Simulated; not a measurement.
# CaSi23O48 at 2 levels of theory: results, times and hardware

The system is a supercell of composition CaSi23O48 with a charge of −1 per cell. A run at the r²SCAN level (72 atoms, 1×1×1 k mesh) needed 25 s, on 8 threads of an Intel Xeon Platinum 8488C (Sapphire Rapids). Every run below took under a minute.

Cell: 72 atoms, edges of 10.042, 10.042 and 11.019 Å, angles of 90°, 90° and 120°, 13.36 Å³ per atom. Single points with forces, run with an electronic-structure code. Settings: a 1×1×1 k mesh; spin-polarised; total moment held. Each one ran with 8 threads of an Intel Xeon Platinum 8488C (Sapphire Rapids).

| Method | Basis | Gap (eV) | Largest force (eV/Å) | Net moment (μB) | Wall time | Notes |
| --- | --- | --- | --- | --- | --- | --- |
| PBE | PAW (an earlier set), 420 eV | 0.15 | 0.012 | 1.00 | 4.8 s | started from an earlier run |
| r²SCAN | PAW (an earlier set), 500 eV | 0.16 | 0.479 | 1.00 | 25 s |  |

No ratio is drawn from the two times, since the runs differ in settings.

The r²SCAN run was launched with `dft run input.yaml --threads 8 --pin off --max-ram 19783MiB --backend cpu --events-out ev --progress --plain --runs-dir out`.

Each time is the wall time of a single run on a shared host, where other jobs can slow it. The program was a development build of December 2026, and later builds may differ in speed. With spin, its times can include a search for a lower state. Gaps lie between the cell's highest filled and lowest empty level on the k mesh. The 1×1×1 mesh is coarse, and a denser one would cost more. The results hold for the settings shown, and need not be converged.
